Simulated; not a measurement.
What HF and r²SCAN cost for SiHSeO2F

SiHSeO2F (SMILES O=[Si](F)[Se]O) has 6 atoms, and is taken here as neutral and with spin multiplicity 1. A run at the r²SCAN-D4/def2-SVP level (97 basis functions) finished in 2.9 s, on 1 thread of an Arm Neoverse V2. Every run below took under ten seconds.

Neighbour distances include: Si–Se 2.22 Å, Se–O 1.80 Å, Si–F 1.60 Å, Si–O 1.50 Å. Single points, computed with an electronic-structure code. Each run used 1 thread of an Arm Neoverse V2.

Method     Basis                    Energy (hartree)  Wall time  Notes
r²SCAN-D4  def2-SVP (97 functions)  −2941.26878       2.9 s      no search from other starts
HF         STO-3G (43 functions)    −2905.39874       0.32 s

No cost ratio is given, since the runs differ in settings.

The r²SCAN-D4/def2-SVP run was launched with:
    dft run input.yaml --threads 1 --pin off --max-ram 2610MiB --events-out events.jsonl --progress --plain --runs-dir runs

Each time is the wall time of a single run on a shared host, where other jobs can slow it. The program was a development build of December 2026, and later builds may differ in speed. Unless noted, its times include a search for a lower state from other starts. The results hold for the settings shown, and need not be converged.
